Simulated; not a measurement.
# MgSiNH5 at 5 levels of theory: results, times and hardware

MgSiNH5 has 8 atoms, and is taken here as neutral and with spin multiplicity 1. A run at the B3LYP-D4/def2-TZVPP level (175 basis functions) finished in 3.2 s, on 2 threads of an Arm Neoverse V2.

Neighbour distances include: Mg–Si 2.52 Å, Mg–N 1.85 Å, Si–H 1.49 Å, N–H 1.01 Å. No bond of normal length joins MgSiNH3 and H2, which come within 3.01 Å. Single points, computed with an electronic-structure code. Settings: def2-TZVPP (175 functions). Each one ran with 2 threads of an Arm Neoverse V2.

| Method | Energy (hartree) | HOMO–LUMO gap (eV) | Wall time |
| --- | --- | --- | --- |
| PBE-D4 | −546.85729 | – | 5.5 s |
| r²SCAN-D4 | −547.10425 | – | 12 s |
| B3LYP-D4 | −547.24700 | – | 3.2 s |
| PBE0-D4 | −546.88204 | 1.23 | 3.3 s |
| ωB97M-V | −547.08985 | – | 25 s |

At the same numerical settings on the same kind of machine, r²SCAN-D4 took about 2.1 times as long as PBE-D4, and ωB97M-V about 4.5 times.

The B3LYP-D4 run was launched with `dft run in.yaml --threads 2 --pin off --events-out ev --progress --plain --max-ram 4352MiB`.

Times are wall-clock times, each measured once on a shared host, where other jobs can slow it. The times of the program are those of a development build of December 2026. Unless noted, its times include a search for a lower state from other starts. Results belong to these settings; their convergence is not shown here.
